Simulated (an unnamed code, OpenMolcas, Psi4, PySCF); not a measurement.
# What PBE and CCSD(T) cost for C2H2O2

C2H2O2 has 6 atoms, and is taken here with a charge of −1 and with spin multiplicity 2. A run at the CCSD(T)/aug-cc-pVDZ level (110 basis functions) took 3.3 min in the unnamed code, on 1 thread of an Arm Neoverse V1.

Neighbour distances: C–O 1.20 Å, C–C 1.52 Å, C–H 1.11 Å. Single points, computed with the unnamed code. Settings: aug-cc-pVDZ (110 functions); unrestricted. Each run used 1 thread of an Arm Neoverse V1.

| Method | Energy (hartree) | Correlation energy (hartree) | Wall time | Notes |
| --- | --- | --- | --- | --- |
| PBE | −227.63921 | – | 14 s |  |
| revPBE | −227.82670 | – | 15 s |  |
| r²SCAN | −227.76923 | – | 28 s |  |
| HF | −226.62680 | – | 7.8 s |  |
| HSE06 | −227.62442 | – | 19 s |  |
| PBE0 | −227.63491 | – | 13 s |  |
| ωB97M-V | −227.81213 | – | 98 s |  |
| B2PLYP | −227.68404 | – | 16 s | 4 frozen orbitals |
| MP2 | −227.28264 | −0.65584 | 13 s | 4 frozen orbitals |
| RPA@PBE | −227.58864 | −1.00639 | 28 s | 4 frozen orbitals |
| CCSD(T) | −227.32702 | −0.70022 | 3.3 min | 4 frozen orbitals |

No ratio to PBE is drawn for the higher levels, because of different settings or searches for a lower state. The highest filled level lies above zero in at least one run, where the extra charge is then held only by the finite basis. MP2 gives 94 % of the correlation energy of CCSD(T).

The geometry is the same as above. Single points, run with Psi4 1.11. Settings: aug-cc-pVDZ (110 functions); unrestricted.

| Method | Energy (hartree) | Correlation energy (hartree) | Hardware | Notes |
| --- | --- | --- | --- | --- |
| PBE | −227.63921 | – | 1 thread, AMD EPYC 9R45 (Zen 5) | also forces |
| M06-L | −227.85305 | – | 1 thread, Intel Xeon Platinum 8488C (Sapphire Rapids) | also forces |
| HF | −226.62680 | – | 1 thread, AMD EPYC 7R43 (Zen 3) | also forces |
| ωB97X | −227.82278 | – | 1 thread, Intel Xeon Platinum 8488C (Sapphire Rapids) | also forces |
| DSD-PBEP86 | −227.45791 | – | 1 thread, Intel Xeon Platinum 8259CL (Cascade Lake) | 4 frozen orbitals; density fitting for correlation |
| MP2 | −227.28264 | −0.65584 | 1 thread, AMD EPYC 7R43 (Zen 3) | 4 frozen orbitals |
| MP3 | −227.29105 | −0.66425 | 1 thread, Intel Xeon Platinum 8259CL (Cascade Lake) | 4 frozen orbitals |

The highest filled level lies above zero in at least one run, where the extra charge is then held only by the finite basis.

The geometry is the same as above. Single points, computed with PySCF 2.14.0. Settings: aug-cc-pVDZ (110 functions); unrestricted.

| Method | Energy (hartree) | Hardware | Notes |
| --- | --- | --- | --- |
| PBE | −227.63921 | 1 thread, Arm Neoverse V1 |  |
| r²SCAN | −227.76923 | 1 thread, Arm Neoverse V1 |  |
| PBE0 | −227.63491 | 1 thread, Arm Neoverse V1 |  |
| B2PLYP | −227.68404 | 1 thread, Arm Neoverse V2 | 4 frozen orbitals |

The highest filled level lies above zero in at least one run, where the extra charge is then held only by the finite basis.

The geometry is the same as above. Single points, run with OpenMolcas 26.06. Settings: aug-cc-pVDZ (110 functions); unrestricted. Each run used 1 thread of an Arm Neoverse V2.

| Method | Energy (hartree) |
| --- | --- |
| PBE | −227.63921 |
| r²SCAN | −227.76922 |
| HF | −226.62680 |
| PBE0 | −227.63491 |

The highest filled level lies above zero in at least one run, where the extra charge is then held only by the finite basis.

The CCSD(T) run was launched with `dft run job.yaml --threads 1 --pin off --max-ram 3480MiB --events-out events.jsonl --progress --plain --runs-dir runs`.

Each time is the wall time of a single run on a shared host, where other jobs can slow it. The unnamed code was a development build of December 2026, and later builds may differ in speed. Unless noted, its times include a search for a lower state from other starts. Results belong to these settings; their convergence is not shown here.
